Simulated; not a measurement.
How long does r²SCAN take for CH5InO3?

CH5InO3 (SMILES O[CH2][In]([OH])[OH]) has 10 atoms, and is taken here as neutral and with spin multiplicity 1. A run at the r²SCAN-D4/def2-SVP level (107 basis functions) needed 1.5 s, on 2 threads of an Arm Neoverse V2. Every run below took under ten seconds.

Neighbour distances include: In–O 1.96 to 1.98 Å, In–C 2.31 Å, C–O 1.38 Å, O–H 0.95 to 0.97 Å. Single points, run with an electronic-structure code. Hardware for each run: 2 threads of an Arm Neoverse V2.

Method     Basis                     Energy (hartree)  HOMO–LUMO gap (eV)  Wall time  Notes
r²SCAN-D4  def2-SVP (107 functions)  −456.63689        4.09                1.5 s      no search from other starts; core potential
HF         STO-3G (52 functions)     −5944.69527       –                   0.36 s

No cost ratio is given, since the runs differ in settings.

The r²SCAN-D4/def2-SVP run was launched with:
    dft run input.yaml --threads 2 --pin off --max-ram 5220MiB --events-out events.jsonl --progress --plain --runs-dir runs

Times are wall-clock times, each measured once on a shared host, where other jobs can slow it. The program was a development build of December 2026, and later builds may differ in speed. Unless noted, its times include a search for a lower state from other starts. The results hold for the settings shown, and need not be converged.
